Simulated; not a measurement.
# The cost of calculations on BSiNH4S

BSiNH4S has 8 atoms, and is taken here as neutral and with spin multiplicity 1. A run at the CCSD(T)/def2-TZVPP level (202 basis functions) finished in 65 s, on 2 threads of an Arm Neoverse V2.

Neighbour distances include: Si–N 1.77 Å, B–S 1.93 Å, B–Si 1.85 Å, B–N 1.34 Å. Single points, computed with an electronic-structure code. Settings: def2-TZVPP (202 functions). Hardware for each run: 2 threads of an Arm Neoverse V2.

| Method | Energy (hartree) | Correlation energy (hartree) | HOMO–LUMO gap (eV) | Wall time | Notes |
| --- | --- | --- | --- | --- | --- |
| PBE-D4 | −769.25683 | – | – | 2.6 s |  |
| r²SCAN-D4 | −769.57625 | – | – | 6.0 s |  |
| B3LYP-D4 | −769.72845 | – | – | 3.1 s |  |
| PBE0-D4 | −769.31759 | – | 4.33 | 3.7 s |  |
| ωB97M-V | −769.59471 | – | – | 11 s |  |
| CCSD(T) | −768.57624 | −0.68420 | – | 65 s | 12 frozen orbitals |

With matching settings and hardware, r²SCAN-D4 took about 2.3 times as long as PBE-D4, ωB97M-V about 4.3 times and CCSD(T) about 25 times.

The CCSD(T) run was launched with `dft run in.yaml --threads 2 --pin off --events-out ev --progress --plain --max-ram 4352MiB`.

Each time is the wall time of a single run on a shared host, where other jobs can slow it. The program was a development build of December 2026, and later builds may differ in speed. Unless noted, its times include a search for a lower state from other starts. Results belong to these settings; their convergence is not shown here.
